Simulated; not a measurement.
# Timings for Si2H3O: PBE, CCSD(T) and more

Si2H3O has 6 atoms, and is taken here with a charge of +1 and with spin multiplicity 1. A run at the CCSD(T)/def2-TZVPP level (157 basis functions) needed 9.5 s, on 2 threads of an Arm Neoverse V2.

Neighbour distances: Si–Si 2.25 Å, Si–O 1.64 to 1.70 Å, Si–H 1.47 to 1.49 Å. Single points, computed with an electronic-structure code. Settings: def2-TZVPP (157 functions). Each one ran with 2 threads of an Arm Neoverse V2.

| Method | Energy (hartree) | Correlation energy (hartree) | HOMO–LUMO gap (eV) | Wall time | Notes |
| --- | --- | --- | --- | --- | --- |
| PBE-D4 | −655.39401 | – | – | 1.1 s |  |
| r²SCAN-D4 | −655.67776 | – | – | 2.1 s |  |
| B3LYP-D4 | −655.81671 | – | – | 1.4 s |  |
| PBE0-D4 | −655.44357 | – | 5.17 | 1.4 s |  |
| ωB97M-V | −655.70602 | – | – | 4.5 s |  |
| CCSD(T) | −654.74648 | −0.48824 | – | 9.5 s | 11 frozen orbitals |

At the same numerical settings on the same kind of machine, r²SCAN-D4 took about 2.0 times as long as PBE-D4, ωB97M-V about 4.3 times and CCSD(T) about 9.1 times.

The CCSD(T) run was launched with `dft run in.yaml --threads 2 --pin off --events-out ev --progress --plain --max-ram 4352MiB`.

Times are wall-clock times, each measured once on a host shared with other jobs, which makes it rough. The times of the program are those of a development build of December 2026. Unless noted, its times include a search for a lower state from other starts. The results hold for the settings shown, and need not be converged.
